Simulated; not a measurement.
Timings for SiH2OF: PBE, CCSD(T) and more

SiH2OF has 5 atoms, and is taken here with a charge of −1 and with spin multiplicity 1. A run at the CCSD(T)/def2-TZVPP level (132 basis functions) needed 15 s, on 1 thread of an Arm Neoverse V2. Every run below took under a minute.

Neighbour distances: Si–F 1.71 Å, Si–O 1.77 Å, Si–H 1.58 Å, O–H 0.96 Å. Single points, computed with an electronic-structure code. Settings: def2-TZVPP (132 functions). Each one ran with 1 thread of an Arm Neoverse V2.

Method     Energy (hartree)  Correlation energy (hartree)  Wall time  Notes
BLYP       −465.93225        –                             1.3 s
PBE        −465.62603        –                             1.3 s
r²SCAN     −465.84346        –                             2.7 s
HF         −464.56201        –                             0.74 s
CAM-B3LYP  −465.91587        –                             2.0 s
PBE0-D4    −465.65142        –                             1.7 s
ωB97M-V    −465.88438        –                             6.6 s
B2PLYP     −465.73047        –                             3.3 s      7 frozen orbitals
MP2        −465.18979        −0.62777                      1.4 s      7 frozen orbitals
RPA@PBE    −465.50250        −0.98252                      2.9 s      7 frozen orbitals
CCSD(T)    −465.22697        −0.66496                      15 s       7 frozen orbitals

On like hardware and at like settings, B2PLYP took about 2.5 times as long as PBE, MP2 about 1.1 times and RPA@PBE about 2.2 times. No ratio to PBE is drawn for CCSD(T), since the runs differ in settings. MP2 gives 94 % of the correlation energy of CCSD(T).

The CCSD(T) run was launched with:
    dft run run.yaml --threads 1 --pin off --max-ram 3480MiB --events-out events.jsonl --progress --plain --runs-dir runs

Times are wall-clock times, each measured once on a host shared with other jobs, which makes it rough. The program was a development build of December 2026, and later builds may differ in speed. Unless noted, its times include a search for a lower state from other starts. Results belong to these settings; their convergence is not shown here.
